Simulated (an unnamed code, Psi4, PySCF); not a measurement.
# How long does CCSD(T) take for C6H14?

C6H14 (SMILES CCCC(C)C) has 20 atoms, and is taken here as neutral and with spin multiplicity 1. A run at the CCSD(T)/def2-TZVPP level (382 basis functions) took 26 s in the unnamed code, on one NVIDIA H100 GPU and 2 threads of an AMD EPYC 7R13 (Zen 3).

Neighbour distances: C–C 1.52 to 1.53 Å, C–H 1.09 to 1.10 Å. Single points, computed with the unnamed code. Each run used one NVIDIA H100 GPU and 2 threads of an AMD EPYC 7R13 (Zen 3).

| Method | Basis | Energy (hartree) | Correlation energy (hartree) | HOMO–LUMO gap (eV) | Dipole (D) | Wall time | Notes |
| --- | --- | --- | --- | --- | --- | --- | --- |
| PBE-D4 | def2-TZVPP (382 functions) | −236.82615 | – | 7.64 | 0.18 | 4.6 s | also forces |
| r²SCAN-D4 | def2-TZVPP (382 functions) | −237.01121 | – | 8.63 | 0.17 | 7.0 s | also forces |
| PBE0-D4 | def2-TZVPP (382 functions) | −236.87605 | – | 9.78 | – | 10 s |  |
| ωB97M-V | def2-TZVPP (382 functions) | −237.01319 | – | 13.50 | 0.17 | 11 s | also forces |
| ωB97X-V | def2-TZVPP (382 functions) | −237.09962 | – | 14.03 | – | 11 s |  |
| B2PLYP | def2-TZVPP (382 functions) | −236.92503 | – | – | – | 7.0 s | 6 frozen orbitals |
| MP2 | def2-QZVPP (762 functions) | −236.59680 | −1.13540 | – | – | 14 s | 6 frozen orbitals |
| CCSD(T) | def2-TZVPP (382 functions) | −236.63485 | −1.18475 | – | – | 26 s | 6 frozen orbitals |

No ratio to PBE-D4/def2-TZVPP is drawn for the higher levels, because of different settings or a GPU on a shared host.

Neighbour distances: C–C 1.52 to 1.53 Å, C–H 1.09 to 1.10 Å. Single points, run with the unnamed code. Hardware for each run: 4 threads of an Arm Neoverse V1.

| Method | Basis | Energy (hartree) | Correlation energy (hartree) | HOMO–LUMO gap (eV) | Dipole (D) | Wall time | Notes |
| --- | --- | --- | --- | --- | --- | --- | --- |
| PBE | aug-cc-pVDZ (264 functions) | −236.74614 | – | 6.85 | 0.16 | 26 s | also forces |
| RPA@PBE | cc-pVTZ (376 functions) | −237.21390 | −1.81954 | – | – | 14 s | 6 frozen orbitals |

No cost ratio is given, since the runs differ in settings.

The geometry is the same as just above. Single points, computed with Psi4 1.11. Settings: 6-31G* (112 functions).

| Method | Energy (hartree) | Correlation energy (hartree) | HOMO–LUMO gap (eV) | Dipole (D) | Hardware | Notes |
| --- | --- | --- | --- | --- | --- | --- |
| PBE | −236.71698 | – | 8.92 | 0.09 | 1 thread, Intel Xeon Platinum 8259CL (Cascade Lake) |  |
| r²SCAN | −236.90835 | – | 9.73 | 0.09 | 1 thread, Intel Xeon Platinum 8259CL (Cascade Lake) | also forces |
| HF | −235.36424 | – | 18.11 | 0.10 | 1 thread, Intel Xeon 6975P-C (Granite Rapids) |  |
| ωB97M-V | −236.91704 | – | 15.43 | 0.09 | 1 thread, Intel Xeon Platinum 8259CL (Cascade Lake) |  |
| B2PLYP | −236.74716 | – | – | – | 1 thread, Intel Xeon Platinum 8259CL (Cascade Lake) | 6 frozen orbitals; density fitting for correlation |
| MP2 | −236.15106 | −0.78682 | – | – | 1 thread, Intel Xeon 6975P-C (Granite Rapids) | 6 frozen orbitals |

Another geometry was used too. Neighbour distances: C–C 1.53 to 1.54 Å, C–H 1.09 to 1.10 Å. Single points, computed with PySCF 2.14.0. Settings: 6-31G* (112 functions). Each one ran with 1 thread of an Intel Xeon at 2.7 GHz.

| Method | Energy (hartree) | Correlation energy (hartree) | HOMO–LUMO gap (eV) | Dipole (D) | Notes |
| --- | --- | --- | --- | --- | --- |
| PBE | −236.71171 | – | 8.73 | 0.12 |  |
| r²SCAN | −236.90370 | – | 9.52 | 0.12 |  |
| B3LYP | −237.07491 | – | 10.52 | 0.12 |  |
| B2PLYP | −236.74261 | – | – | – | 6 frozen orbitals |
| CCSD(T) | −236.25000 | −0.89039 | – | – | 6 frozen orbitals |

The CCSD(T)/def2-TZVPP run was launched with `dft run in.yaml --threads 2 --pin off --events-out ev --progress --plain --max-ram 32768MiB --backend cuda --devices 0, --max-vram 18GiB`.

Each time is the wall time of a single run on a host shared with other jobs, which makes it rough. Other jobs may have used the GPU too. The times of the unnamed code are those of a development build of December 2026. Unless noted, its times include a search for a lower state from other starts. The results hold for the settings shown, and need not be converged.
